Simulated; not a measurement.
# How long does r²SCAN take for C4H7FOS2?

C4H7FOS2 (SMILES CSCOC(=S)CF) has 15 atoms, and is taken here as neutral and with spin multiplicity 1. A run at the r²SCAN-D4/def2-SVP level (155 basis functions) needed 2.1 s, on 4 threads of an Arm Neoverse V2.

Neighbour distances include: C–S 1.63 to 1.82 Å, C–F 1.38 Å, C–O 1.32 to 1.41 Å, C–C 1.51 Å. Single points, run with an electronic-structure code. Hardware for each run: 4 threads of an Arm Neoverse V2.

| Method | Basis | Energy (hartree) | Wall time | Notes |
| --- | --- | --- | --- | --- |
| r²SCAN-D4 | def2-SVP (155 functions) | −1127.32312 | 2.1 s | no search from other starts |
| HF | STO-3G (55 functions) | −1111.88027 | 0.22 s |  |

No ratio is drawn from the two times, since the runs differ in settings.

The r²SCAN-D4/def2-SVP run was launched with `dft run input.yaml --threads 4 --pin off --max-ram 7830MiB --events-out events.jsonl --progress --plain --runs-dir runs`.

Times are wall-clock times, each measured once on a host shared with other jobs, which makes it rough. The times of the program are those of a development build of December 2026. Unless noted, its times include a search for a lower state from other starts. The results hold for the settings shown, and need not be converged.
